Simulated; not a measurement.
The cost of calculations on SiNH3F3

SiNH3F3 has 8 atoms, and is taken here as neutral and with spin multiplicity 2. A geometry optimisation at the CAM-B3LYP-D4/STO-3G level (32 basis functions) needed 18 s, on 1 thread of an Arm Neoverse V1.

Neighbour distances at the start: Si–F 1.64 Å, N–H 1.04 to 1.05 Å. No bond of normal length joins NH3 and SiF3, which come within 2.72 Å. Geometry optimisation, computed with an electronic-structure code. Settings: STO-3G (32 functions); unrestricted. CAM-B3LYP-D4 took 18 s on 1 thread of an Arm Neoverse V1. Result: energy −636.94997 hartree, dipole 1.55 D.

Neighbour distances at the start: Si–F 1.64 Å, N–H 1.02 Å. No bond of normal length joins NH3 and SiF3, which come within 2.34 Å. Geometry optimisation, computed with an electronic-structure code. Settings: def2-SVP (89 functions); unrestricted. PBE-D4 took 23 s on 2 threads of an Intel Xeon Platinum 8488C (Sapphire Rapids). Result: energy −644.85147 hartree, dipole 6.01 D.

The CAM-B3LYP-D4/STO-3G run was launched with:
    dft run input.yaml --threads 1 --pin off --max-ram 2048MiB --backend cpu --events-out ev --progress --plain --runs-dir out

Times are wall-clock times, each measured once on a host shared with other jobs, which makes it rough. The times of the program are those of a development build of December 2026. Unless noted, its times include a search for a lower state from other starts. The results hold for the settings shown, and need not be converged.
